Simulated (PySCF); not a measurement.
# C5H3BF2 at 2 levels of theory: results, times and hardware

C5H3BF2 (SMILES C#CC1=C(B(F)F)C1) has 11 atoms, and is taken here as neutral and with spin multiplicity 1. An NMR calculation at the PBE0/pcSseg-1 level (151 basis functions) finished in 40 s in PySCF, on 1 thread of an Arm Neoverse N1. Every run below took under a minute.

Neighbour distances: B–F 1.32 Å, C–C 1.21 to 1.51 Å, B–C 1.51 Å, C–H 1.05 to 1.08 Å. NMR calculation with field gradients, a triplet excitation and fields on a grid, computed with PySCF 2.14.0 (with in-house routines). Settings: pcSseg-1 (151 functions); density fitting. PBE0 took 40 s on 1 thread of an Arm Neoverse N1. Result: mean C shielding 89.6 ppm, mean H shielding 29.04 ppm, HOMO–LUMO gap 4.96 eV.

Neighbour distances: B–F 1.32 Å, C–C 1.21 to 1.51 Å, B–C 1.51 Å, C–H 1.05 to 1.08 Å. NMR calculation, run with PySCF 2.14.0 (with in-house routines). Settings: pcSseg-1 (151 functions); density fitting; continuum solvent, tetrahydrofuran. KT2 took 12 s on 1 thread of an Intel Xeon 6975P-C (Granite Rapids). Result: mean C shielding 94.3 ppm, mean H shielding 28.67 ppm, HOMO–LUMO gap 3.10 eV.

Times are wall-clock times, each measured once on a shared host, where other jobs can slow it. The results hold for the settings shown, and need not be converged.
